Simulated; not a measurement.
# The cost of calculations on NaInH2

NaInH2 has 4 atoms, and is taken here as neutral and with spin multiplicity 1. A geometry optimisation at the PBE0-D4/def2-TZVP level (94 basis functions) took 39 s, on 2 threads of an Intel Xeon Platinum 8488C (Sapphire Rapids). Every run below took under a minute.

Neighbour distances at the start: Na–In 3.36 Å, In–H 1.84 Å, Na–H 1.93 Å. Geometry optimisation, run with an electronic-structure code. Settings: def2-TZVP (94 functions); core potential. PBE0-D4 took 39 s on 2 threads of an Intel Xeon Platinum 8488C (Sapphire Rapids). Result: energy −353.49305 hartree, dipole 7.58 D.

Neighbour distances at the start: Na–In 2.94 Å, In–H 1.77 Å, Na–H 1.97 Å. Geometry optimisation, computed with an electronic-structure code. Settings: def2-SVP (51 functions); core potential. PBE-D4 took 18 s on 2 threads of an Intel Xeon Platinum 8488C (Sapphire Rapids). Result: energy −353.40967 hartree, dipole 7.29 D.

The PBE0-D4/def2-TZVP run was launched with `dft run in.yaml --threads 2 --pin off --events-out ev --progress --plain --max-ram 4352MiB`.

Each time is the wall time of a single run on a shared host, where other jobs can slow it. The times of the program are those of a development build of December 2026. Unless noted, its times include a search for a lower state from other starts. Results belong to these settings; their convergence is not shown here.
